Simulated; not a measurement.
# In31AsO48: results and run times by method

The system is a supercell of composition In31AsO48 with a charge of −1 per cell. A run at the HSE06 level (80 atoms, 1×1×1 k mesh) needed 6.4 min, on 8 threads of an AMD EPYC 7R43 (Zen 3), building on an earlier run.

Cell: 80 atoms, edges of 10.289 Å, angles of 90°, 13.61 Å³ per atom. Single points with forces, computed with an electronic-structure code. Settings: spin-polarised; total moment held. Each one ran with 8 threads of an AMD EPYC 7R43 (Zen 3).

| Method | Basis | k mesh | Gap (eV) | Largest force (eV/Å) | Net moment (μB) | Wall time | Notes |
| --- | --- | --- | --- | --- | --- | --- | --- |
| PBE | PAW (an earlier set), 420 eV | 2×2×2 shifted | 0.03 | 0.760 | 1.00 | 3.6 min | started from an earlier run; also populations, field gradients and analysis of states |
| r²SCAN | PAW (an earlier set), 500 eV | 1×1×1 | 0.36 | 0.453 | 1.00 | 45 s |  |
| HSE06 | PAW (an earlier set), 420 eV | 1×1×1 | 0.60 | 0.502 | 1.00 | 6.4 min | started from an earlier run; also populations, field gradients and analysis of states |

No ratio to PBE is drawn for r²SCAN or HSE06, since the runs differ in settings. At one k point in this cell, the results of HSE06 may be off.

The HSE06 run was launched with `dft run input.yaml --threads 8 --pin off --max-ram 19783MiB --backend cpu --events-out ev --progress --plain --runs-dir out`.

Each time is the wall time of a single run on a host shared with other jobs, which makes it rough. The program was a development build of December 2026, and later builds may differ in speed. With spin, its times can include a search for a lower state. Gaps lie between the cell's highest filled and lowest empty level on the k mesh. The results hold for the settings shown, and need not be converged.
